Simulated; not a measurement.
# WH6OF at 2 levels of theory: results, times and hardware

WH6OF has 9 atoms, and is taken here as neutral and with spin multiplicity 2. A geometry optimisation at the PBE0/def2-SVP level (90 basis functions) finished in 36 s, on 2 threads of an Arm Neoverse V2. Every run below took under a minute.

Neighbour distances at the start: W–F 1.88 Å, W–O 1.89 Å, W–H 1.69 to 1.88 Å, O–H 0.96 Å. Geometry optimisation, run with an electronic-structure code. Settings: def2-SVP (90 functions); unrestricted; core potential. PBE0 took 36 s on 2 threads of an Arm Neoverse V2. Result: energy −245.41575 hartree, dipole 3.66 D.

Neighbour distances at the start: W–F 1.88 Å, W–O 2.09 Å, W–H 1.70 to 1.75 Å, O–H 1.01 Å. Geometry optimisation, run with an electronic-structure code. Settings: def2-SVP (90 functions); unrestricted; core potential. PBE-D4 took 27 s on 2 threads of an AMD EPYC 9R45 (Zen 5). Result: energy −245.48257 hartree, dipole 1.04 D.

The PBE0 run was launched with `dft run input.yaml --threads 2 --pin off --max-ram 3072MiB --backend cpu --events-out ev --progress --plain --runs-dir out`.

Each time is the wall time of a single run on a host shared with other jobs, which makes it rough. The times of the program are those of a development build of December 2026. Unless noted, its times include a search for a lower state from other starts. Results belong to these settings; their convergence is not shown here.
